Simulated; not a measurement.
# What PBE and HSE06 cost for Al48BN47

The system is a supercell of composition Al48BN47. A run at the HSE06 level (96 atoms, 1×1×1 shifted k mesh) finished in 7.1 min, on 8 threads of an Intel Xeon Platinum 8488C (Sapphire Rapids), building on an earlier run. Every run below took under ten minutes.

Cell: 96 atoms, edges of 10.842, 10.842 and 10.035 Å, angles of 90°, 90° and 120°, 10.64 Å³ per atom. Single points with forces, computed with an electronic-structure code. Settings: a 1×1×1 shifted k mesh; spin-polarised; total moment held. Each one ran with 8 threads of an Intel Xeon Platinum 8488C (Sapphire Rapids).
- PBE (plane waves to 420 eV with PAW (an earlier set); started from an earlier run): 14 s; gap 0.68 eV, largest force 0.009 eV/Å, net moment 2.00 μB
- r²SCAN (plane waves to 500 eV with PAW (an earlier set)): 50 s; gap 1.18 eV, largest force 0.130 eV/Å, net moment 2.00 μB
- HSE06 (plane waves to 420 eV with PAW (an earlier set); started from an earlier run; also populations, field gradients and analysis of states): 7.1 min; gap 1.80 eV, largest force 0.245 eV/Å, net moment 2.00 μB

No ratio to PBE is drawn for r²SCAN or HSE06, since the runs differ in settings. The gap is 1.12 eV wider with HSE06 than with PBE.

The HSE06 run was launched with `dft run input.yaml --threads 8 --pin off --max-ram 19783MiB --backend cpu --events-out ev --progress --plain --runs-dir out`.

Each time is the wall time of a single run on a shared host, where other jobs can slow it. The times of the program are those of a development build of December 2026. With spin, its times can include a search for a lower state. Gaps lie between the cell's highest filled and lowest empty level on the k mesh. Results belong to these settings; their convergence is not shown here.
